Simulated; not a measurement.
# Timings for C5H12NO: HF and r²SCAN

C5H12NO (SMILES COC[NH+]1CCC1) has 19 atoms, and is taken here with a charge of +1 and with spin multiplicity 1. A run at the r²SCAN-D4/def2-SVP level (158 basis functions) took 1.7 s, on 4 threads of an Arm Neoverse V2. Every run below took under ten seconds.

Neighbour distances include: C–O 1.39 to 1.42 Å, C–N 1.47 to 1.50 Å, C–C 1.53 Å, N–H 1.03 Å. Single points, run with an electronic-structure code. Each run used 4 threads of an Arm Neoverse V2.

| Method | Basis | Energy (hartree) | Wall time | Notes |
| --- | --- | --- | --- | --- |
| r²SCAN-D4 | def2-SVP (158 functions) | −327.00953 | 1.7 s | no search from other starts |
| HF | STO-3G (47 functions) | −321.44871 | 0.18 s |  |

No ratio is drawn from the two times, since the runs differ in settings.

The r²SCAN-D4/def2-SVP run was launched with `dft run input.yaml --threads 4 --pin off --max-ram 7830MiB --events-out events.jsonl --progress --plain --runs-dir runs`.

Each time is the wall time of a single run on a shared host, where other jobs can slow it. The times of the program are those of a development build of December 2026. Unless noted, its times include a search for a lower state from other starts. The results hold for the settings shown, and need not be converged.
